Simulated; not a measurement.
What LDA and CCSD(T) cost for C2H7FOSi

C2H7FOSi (SMILES COC(F)[SiH3]) has 12 atoms, and is taken here as neutral and with spin multiplicity 1. A run at the CCSD(T)/def2-TZVPP level (264 basis functions) finished in 1.7 min, on 4 threads of an Intel Xeon Platinum 8488C (Sapphire Rapids). Every run below took under five minutes.

Neighbour distances include: Si–C 1.91 Å, C–F 1.40 Å, C–O 1.37 to 1.42 Å, Si–H 1.48 Å. Single points, computed with an electronic-structure code. Each run used 4 threads of an Intel Xeon Platinum 8488C (Sapphire Rapids).

Method      Basis                       Energy (hartree)  Correlation energy (hartree)  HOMO–LUMO gap (eV)  Dipole (D)  Wall time  Notes
LDA         def2-TZVPP (264 functions)  −541.97558        –                             6.53                –           0.95 s
revPBE-D4   def2-TZVPP (264 functions)  −544.95059        –                             6.67                –           1.4 s
B97M-V      def2-TZVPP (264 functions)  −544.93553        –                             7.24                –           5.5 s
r²SCAN-D4   def2-TZVPP (264 functions)  −544.91730        –                             7.40                1.65        2.9 s      also forces
HSE06-D4    def2-TZVPP (264 functions)  −544.66053        –                             8.21                –           2.3 s
PBE0-D4     def2-TZVPP (264 functions)  −544.68002        –                             8.99                –           2.1 s
r²SCANh-D4  def2-TZVPP (264 functions)  −544.90230        –                             8.26                –           3.1 s
B2PLYP      def2-TZVPP (264 functions)  −544.77185        –                             –                   –           3.8 s      9 frozen orbitals
MP2         def2-QZVPP (508 functions)  −544.18769        −1.03075                      –                   –           17 s       9 frozen orbitals
RPA@PBE     def2-TZVPP (264 functions)  −544.63933        −1.57050                      –                   –           3.7 s      9 frozen orbitals
CCSD(T)     def2-TZVPP (264 functions)  −544.17197        −1.03573                      –                   –           1.7 min    9 frozen orbitals

At the same numerical settings on the same kind of machine, B2PLYP/def2-TZVPP took about 2.6 times as long as revPBE-D4/def2-TZVPP, RPA@PBE/def2-TZVPP about 2.5 times and CCSD(T)/def2-TZVPP about 70 times. No ratio to revPBE-D4/def2-TZVPP is drawn for r²SCAN-D4/def2-TZVPP or MP2/def2-QZVPP, since the runs differ in settings.

The CCSD(T)/def2-TZVPP run was launched with:
    dft run in.yaml --threads 4 --pin off --events-out ev --progress --plain --max-ram 10444MiB

Times are wall-clock times, each measured once on a shared host, where other jobs can slow it. The program was a development build of December 2026, and later builds may differ in speed. Unless noted, its times include a search for a lower state from other starts. The results hold for the settings shown, and need not be converged.
